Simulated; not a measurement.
# Mg2HfO4: results and run times by method

The system is a crystal of composition Mg2HfO4. A run at the r²SCAN level (14 atoms, 6×6×6 k mesh) needed 64 s, on 1 thread of an Intel Xeon at 2.7 GHz.

Cell: 14 atoms, space group Imma, edges of 6.198 Å, angles of 121°, 118.8° and 90.2°, 12.04 Å³ per atom. Single points, computed with an electronic-structure code. Settings: a 6×6×6 k mesh; no spin polarisation. Each run used 1 thread of an Intel Xeon at 2.7 GHz.
- PBE (plane waves to 420 eV with PAW; started from an earlier run; also analysis of states): 42 s; gap 4.27 eV
- r²SCAN (plane waves to 500 eV with PAW; also forces and stress): 64 s; gap 4.79 eV, pressure −4.5 GPa, largest force 0.204 eV/Å

No ratio is drawn from the two times, since the runs differ in settings.

The r²SCAN run was launched with `dft run input.yaml --threads 1 --pin off --max-ram 2560MiB --backend cpu --events-out ev --progress --plain --runs-dir out`.

Times are wall-clock times, each measured once on a host shared with other jobs, which makes it rough. The program was a development build of December 2026, and later builds may differ in speed. Gaps are read on the k mesh, which can miss the band edges. Results belong to these settings; their convergence is not shown here.
